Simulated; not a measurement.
# In16P16O: results and run times by method

The system is a supercell of composition In16P16O with a charge of −2 per cell. A run at the HSE06 level (33 atoms, 1×1×1 shifted k mesh) took 29 s, on one NVIDIA H100 GPU and 2 threads of an AMD EPYC 7R13 (Zen 3). Every run below took under a minute.

Cell: 33 atoms, edges of 10.232 Å, angles of 109.5°, 24.99 Å³ per atom. Single points with forces, computed with an electronic-structure code. Settings: no spin polarisation. Hardware for each run: one NVIDIA H100 GPU and 2 threads of an AMD EPYC 7R13 (Zen 3).
- LDA (plane waves to 420 eV with PAW; 1×1×1 shifted mesh): 12 s; gap 1.88 eV, largest force 0.227 eV/Å
- PBE (plane waves to 420 eV with PAW; 2×2×2 shifted mesh): 12 s; gap 2.02 eV, largest force 0.034 eV/Å
- r²SCAN (plane waves to 500 eV with PAW; 1×1×1 shifted mesh): 18 s; gap 2.40 eV, largest force 0.211 eV/Å
- HSE06 (plane waves to 420 eV with PAW; 1×1×1 shifted mesh): 29 s; gap 2.90 eV, largest force 0.261 eV/Å

No ratio to PBE is drawn for r²SCAN or HSE06, since the runs differ in settings. The gap is 1.02 eV wider with HSE06 than with LDA. At one k point in this cell, the results of HSE06 may be off.

Each time is the wall time of a single run on a shared host, where other jobs can slow it. Other jobs may have used the GPU too. The program was a development build of December 2026, and later builds may differ in speed. Gaps lie between the cell's highest filled and lowest empty level on the k mesh. The 1×1×1 mesh is coarse, and a denser one would cost more. Results belong to these settings; their convergence is not shown here.
